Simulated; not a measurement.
# Timings for SnH2: PBE and r²SCAN

The system is a crystal of composition SnH2. A run at the r²SCAN level (6 atoms, 10×10×10 k mesh) needed 23 s, on 1 thread of an Arm Neoverse V1. Every run below took under five minutes.

Cell: 6 atoms, space group I4_1/amd, edges of 4.925 Å, angles of 119.3°, 119.3° and 91.2°, 14.22 Å³ per atom. Single points with forces and stress, computed with an electronic-structure code. Settings: a 10×10×10 k mesh; no spin polarisation. Each run used 1 thread of an Arm Neoverse V1.
- PBE (plane waves to 420 eV with PAW; also bands on a path, DOS, Bader charges, populations and fields on a grid): 1.7 min; no gap, pressure 0.0 GPa, largest force 0.004 eV/Å
- r²SCAN (plane waves to 500 eV with PAW): 23 s; gap 0.05 eV, pressure −1.4 GPa, largest force 0.341 eV/Å

No ratio is drawn from the two times, since the runs differ in settings.

Starting cell: 6 atoms, space group I4_1/amd, edges of 6.524 Å, angles of 144.2°, 144.2° and 51.5°, 15.72 Å³ per atom. Relaxation of cell and atoms, computed with an electronic-structure code. Settings: plane waves to 500 eV with PAW; an 8×8×8 k mesh; no spin polarisation. r²SCAN+rVV10 took 73 s on 2 threads of an Arm Neoverse V1. Result: relaxed volume 15.76 Å³/atom, no gap.

The r²SCAN run was launched with `dft run input.yaml --threads 1 --pin off --max-ram 2560MiB --backend cpu --events-out ev --progress --plain --runs-dir out`.

Each time is the wall time of a single run on a shared host, where other jobs can slow it. The times of the program are those of a development build of December 2026. Gaps are read on the k mesh, which can miss the band edges. Results belong to these settings; their convergence is not shown here.
